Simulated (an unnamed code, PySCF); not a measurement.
# The cost of calculations on C6H6

C6H6 (SMILES C1=CC2C3C1C23) has 12 atoms, and is taken here as neutral and with spin multiplicity 1. A run at the CCSD(T)/def2-TZVPP level (270 basis functions) took 2.8 min in the unnamed code, on 4 threads of an Arm Neoverse V2.

Neighbour distances: C–C 1.33 to 1.52 Å, C–H 1.08 Å. Single points, computed with the unnamed code.

| Method | Basis | Energy (hartree) | Correlation energy (hartree) | HOMO–LUMO gap (eV) | Dipole (D) | Wall time | Hardware | Notes |
| --- | --- | --- | --- | --- | --- | --- | --- | --- |
| BLYP-D4 | def2-TZVPP (270 functions) | −232.11570 | – | 4.44 | – | 2.1 s | 4 threads, Arm Neoverse V2 |  |
| revPBE-D4 | def2-TZVPP (270 functions) | −232.18336 | – | 4.48 | – | 1.9 s | 4 threads, Arm Neoverse V2 |  |
| B97M-V | def2-TZVPP (270 functions) | −232.22699 | – | 4.95 | – | 9.5 s | 4 threads, Arm Neoverse V2 |  |
| r²SCAN-D4 | def2-TZVPP (270 functions) | −232.07221 | – | 4.82 | 0.99 | 4.4 s | 4 threads, Arm Neoverse V2 | also forces |
| HF | cc-pVDZ (114 functions) | −230.58932 | – | 13.12 | – | 6.0 s | 1 thread, Arm Neoverse V2 |  |
| HSE06-D4 | def2-TZVPP (270 functions) | −231.92681 | – | 5.76 | – | 2.7 s | 4 threads, Arm Neoverse V2 |  |
| PBE0-D4 | def2-TZVPP (270 functions) | −231.94136 | – | 6.55 | – | 2.5 s | 4 threads, Arm Neoverse V2 |  |
| ωB97X-V | def2-TZVPP (270 functions) | −232.15036 | – | 11.09 | – | 7.5 s | 4 threads, Arm Neoverse V2 |  |
| PBE-QIDH | def2-TZVPP (270 functions) | −231.89422 | – | – | – | 5.5 s | 4 threads, Arm Neoverse V2 | 6 frozen orbitals |
| MP2 | def2-QZVPP (522 functions) | −231.68534 | −1.02221 | – | – | 27 s | 4 threads, Arm Neoverse V2 | 6 frozen orbitals |
| RPA@PBE | def2-TZVPP (270 functions) | −232.13465 | −1.53082 | – | – | 6.0 s | 4 threads, Arm Neoverse V2 | 6 frozen orbitals |
| CCSD(T) | def2-TZVPP (270 functions) | −231.69154 | −1.03827 | – | – | 2.8 min | 4 threads, Arm Neoverse V2 | 6 frozen orbitals |

With matching settings and hardware, PBE-QIDH/def2-TZVPP took about 2.6 times as long as BLYP-D4/def2-TZVPP, RPA@PBE/def2-TZVPP about 2.8 times and CCSD(T)/def2-TZVPP about 77 times. No ratio to BLYP-D4/def2-TZVPP is drawn for r²SCAN-D4/def2-TZVPP or MP2/def2-QZVPP, since the runs differ in settings.

Another geometry was used too. Neighbour distances: C–C 1.33 to 1.52 Å, C–H 1.07 to 1.08 Å. Single points, computed with PySCF 2.14.0.

| Method | Basis | Energy (hartree) | Correlation energy (hartree) | HOMO–LUMO gap (eV) | Dipole (D) | Hardware | Notes |
| --- | --- | --- | --- | --- | --- | --- | --- |
| PBE | cc-pVDZ (114 functions) | −231.83236 | – | 4.49 | 0.88 | 1 thread, Intel Xeon at 2.7 GHz |  |
| r²SCAN | cc-pVDZ (114 functions) | −232.00130 | – | 4.86 | 0.91 | 1 thread, Intel Xeon at 2.7 GHz |  |
| HF | 6-31G** (114 functions) | −230.58074 | – | 13.23 | 0.83 | 1 thread, Intel Xeon at 2.5 GHz (Skylake/Cascade Lake) | also forces |
| PBE0 | cc-pVDZ (114 functions) | −231.86709 | – | 6.65 | 0.88 | 1 thread, Intel Xeon at 2.7 GHz |  |
| B2PLYP | cc-pVDZ (114 functions) | −231.87211 | – | – | – | 1 thread, Intel Xeon at 2.7 GHz | 6 frozen orbitals |
| MP2 | 6-31G** (114 functions) | −231.37765 | −0.79691 | – | – | 1 thread, Intel Xeon at 2.5 GHz (Skylake/Cascade Lake) | 6 frozen orbitals; also forces |
| CCSD(T) | cc-pVDZ (114 functions) | −231.45762 | −0.86933 | – | – | 1 thread, Intel Xeon at 2.7 GHz | 6 frozen orbitals |

The CCSD(T)/def2-TZVPP run was launched with `dft run in.yaml --threads 4 --pin off --events-out ev --progress --plain --max-ram 10444MiB`.

Each time is the wall time of a single run on a shared host, where other jobs can slow it. The unnamed code was a development build of December 2026, and later builds may differ in speed. Unless noted, its times include a search for a lower state from other starts. The results hold for the settings shown, and need not be converged.
